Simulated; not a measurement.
# C5Ge: results and run times by method

C5Ge has 6 atoms, and is taken here as neutral and with spin multiplicity 1. A run at the CCSD(T)/def2-TZVPP level (203 basis functions) needed 83 s, on 4 threads of an Arm Neoverse V2, building on an earlier run. Every run below took under five minutes.

Neighbour distances: Ge–C 1.93 Å, C–C 1.34 to 1.73 Å. Single points, computed with an electronic-structure code. Settings: no search from other starts; started from an earlier run. Hardware for each run: 4 threads of an Arm Neoverse V2.

| Method | Basis | Energy (hartree) | Correlation energy (hartree) | HOMO–LUMO gap (eV) | Dipole (D) | Wall time | Notes |
| --- | --- | --- | --- | --- | --- | --- | --- |
| BLYP-D4 | def2-TZVP (203 functions) | −2267.30123 | – | 1.97 | – | 1.7 s |  |
| PBE-D4 | def2-TZVP (203 functions) | −2266.74210 | – | 1.94 | 2.94 | 1.9 s | also forces |
| r²SCAN-D4 | def2-TZVP (203 functions) | −2267.15375 | – | 2.23 | – | 3.7 s |  |
| CAM-B3LYP-D4 | def2-TZVP (203 functions) | −2267.26831 | – | 6.47 | – | 3.0 s |  |
| PBE0-D4 | def2-TZVP (203 functions) | −2266.77881 | – | 3.97 | – | 2.7 s |  |
| B2PLYP | def2-TZVP (203 functions) | −2266.74316 | – | – | – | 4.3 s | 14 frozen orbitals |
| MP2 | def2-TZVP (203 functions) | −2265.39834 | −0.99445 | – | – | 3.0 s | 14 frozen orbitals |
| CCSD(T) | def2-TZVPP (203 functions) | −2265.44172 | −1.03783 | – | – | 83 s | 14 frozen orbitals |

No ratio to PBE-D4/def2-TZVP is drawn for the higher levels, since the runs differ in settings.

The CCSD(T)/def2-TZVPP run was launched with `dft run in.yaml --threads 4 --pin off --events-out ev --progress --plain --max-ram 4787MiB`.

Times are wall-clock times, each measured once on a host shared with other jobs, which makes it rough. The times of the program are those of a development build of December 2026. Results belong to these settings; their convergence is not shown here.
